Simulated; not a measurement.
# What r²SCAN and CCSD(T) cost for CH7AlBO

CH7AlBO (SMILES CB[OH+][AlH2]) has 11 atoms, and is taken here with a charge of +1 and with spin multiplicity 1. A run at the CCSD(T)/def2-SVP level (95 basis functions) took 3.3 s, on 2 threads of an Arm Neoverse V1. Every run below took under ten seconds.

Neighbour distances include: Al–O 1.90 Å, B–O 1.45 Å, B–C 1.53 Å, Al–H 1.56 Å. Single points, run with an electronic-structure code. Each one ran with 2 threads of an Arm Neoverse V1.

| Method | Basis | Energy (hartree) | Correlation energy (hartree) | HOMO–LUMO gap (eV) | Wall time | Notes |
| --- | --- | --- | --- | --- | --- | --- |
| PBE0 | def2-TZVPD (220 functions) | −384.39071 | – | 7.66 | 6.3 s | also forces |
| MP2 | def2-TZVPP (233 functions) | −383.89406 | −0.58769 | – | 3.6 s | 8 frozen orbitals |
| CCSD(T) | def2-SVP (95 functions) | −383.59227 | −0.53418 | – | 3.3 s | 8 frozen orbitals |

No ratio to PBE0/def2-TZVPD is drawn for MP2/def2-TZVPP or CCSD(T)/def2-SVP, since the runs differ in settings.

Another geometry was used too. Neighbour distances include: Al–O 1.82 Å, B–O 1.40 Å, B–C 1.55 Å, Al–H 1.52 Å. Single point, run with an electronic-structure code. Settings: def2-SVP (95 functions); no search from other starts. r²SCAN-D4 took 1.6 s on 2 threads of an Arm Neoverse V1. Result: energy −384.30882 hartree.

The CCSD(T)/def2-SVP run was launched with `dft run input.yaml --threads 2 --pin off --max-ram 4350MiB --events-out events.jsonl --progress --plain --runs-dir runs`.

Times are wall-clock times, each measured once on a shared host, where other jobs can slow it. The program was a development build of December 2026, and later builds may differ in speed. Unless noted, its times include a search for a lower state from other starts. The results hold for the settings shown, and need not be converged.
